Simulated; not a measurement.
# CH5B2N at 7 levels of theory: results, times and hardware

CH5B2N has 9 atoms, and is taken here with a charge of +1 and with spin multiplicity 2. A run at the MP2/def2-QZVPP level (378 basis functions) finished in 43 s, on 2 threads of an Arm Neoverse V1. Every run below took under a minute.

Neighbour distances include: B–N 1.38 Å, B–C 1.50 to 1.67 Å, B–B 1.55 Å, N–H 1.01 Å. Single points, run with an electronic-structure code. Settings: unrestricted. Each one ran with 2 threads of an Arm Neoverse V1.

| Method | Basis | Energy (hartree) | Correlation energy (hartree) | Wall time | Notes |
| --- | --- | --- | --- | --- | --- |
| PBE-D4 | def2-TZVPP (194 functions) | −145.05625 | – | 6.0 s |  |
| r²SCAN-D4 | def2-TZVPP (194 functions) | −145.17054 | – | 11 s |  |
| B3LYP-D4 | def2-TZVPP (194 functions) | −145.27537 | – | 6.5 s |  |
| PBE0-D4 | def2-TZVPP (194 functions) | −145.07410 | – | 7.0 s |  |
| ωB97M-V | def2-TZVPP (194 functions) | −145.18254 | – | 37 s |  |
| B2PLYP | def2-TZVPP (194 functions) | −145.11835 | – | 11 s | 4 frozen orbitals |
| MP2 | def2-TZVPP (194 functions) | −144.84551 | −0.53051 | 6.0 s | 4 frozen orbitals |
| MP2 | def2-QZVPP (378 functions) | −144.88810 | −0.56639 | 43 s | 4 frozen orbitals |

No ratio to PBE-D4/def2-TZVPP is drawn for the higher levels, because of different settings or searches for a lower state.

The MP2/def2-QZVPP run was launched with `dft run in.yaml --threads 2 --pin off --events-out ev --progress --plain --max-ram 4352MiB`.

Each time is the wall time of a single run on a host shared with other jobs, which makes it rough. The program was a development build of December 2026, and later builds may differ in speed. Unless noted, its times include a search for a lower state from other starts. The results hold for the settings shown, and need not be converged.
